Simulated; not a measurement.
Timings for CH4BrSn: HF and r²SCAN

CH4BrSn (SMILES Br[CH2][SnH2]) has 7 atoms, and is taken here as neutral and with spin multiplicity 2. A run at the r²SCAN-D4/def2-SVP level (92 basis functions) needed 2.2 s, on 2 threads of an Intel Xeon Platinum 8488C (Sapphire Rapids). Every run below took under ten seconds.

Neighbour distances: Sn–C 2.33 Å, C–Br 1.90 Å, Sn–H 1.79 Å, C–H 1.08 Å. Single points, computed with an electronic-structure code. Settings: unrestricted. Hardware for each run: 2 threads of an Intel Xeon Platinum 8488C (Sapphire Rapids).

Method     Basis                    Energy (hartree)  Wall time  Notes
r²SCAN-D4  def2-SVP (92 functions)  −2828.60192       2.2 s      no search from other starts; core potential
HF         STO-3G (54 functions)    −8547.63655       0.81 s

No cost ratio is given, since the runs differ in settings.

The r²SCAN-D4/def2-SVP run was launched with:
    dft run input.yaml --threads 2 --pin off --max-ram 4350MiB --events-out events.jsonl --progress --plain --runs-dir runs

Each time is the wall time of a single run on a host shared with other jobs, which makes it rough. The program was a development build of December 2026, and later builds may differ in speed. Unless noted, its times include a search for a lower state from other starts. The results hold for the settings shown, and need not be converged.
